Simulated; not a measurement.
Ga64As63N: results and run times by method

The system is a supercell of composition Ga64As63N with a charge of +1 per cell. A run at the r²SCAN level (128 atoms, 2×2×2 shifted k mesh) finished in 64 s, on one NVIDIA H100 GPU and 4 threads of an AMD EPYC 7R13 (Zen 3).

Cell: 128 atoms, edges of 16.023 Å, angles of 60°, 22.72 Å³ per atom. Single points with forces, computed with an electronic-structure code. Settings: spin-polarised; total moment held. Hardware for each run: one NVIDIA H100 GPU and 4 threads of an AMD EPYC 7R13 (Zen 3).

Method  Basis                         k mesh         Gap (eV)  Largest force (eV/Å)  Net moment (μB)  Wall time  Notes
PBE     PAW (an earlier set), 420 eV  1×1×1          0.01      0.069                 1.00             9.4 s      started from an earlier run
r²SCAN  PAW (an earlier set), 500 eV  2×2×2 shifted  none      0.097                 1.00             64 s

No ratio is drawn from the two times, since the runs differ in settings.

Each time is the wall time of a single run on a shared host, where other jobs can slow it. Other jobs may have used the GPU too. The program was a development build of December 2026, and later builds may differ in speed. With spin, its times can include a search for a lower state. Gaps lie between the cell's highest filled and lowest empty level on the k mesh. The results hold for the settings shown, and need not be converged.
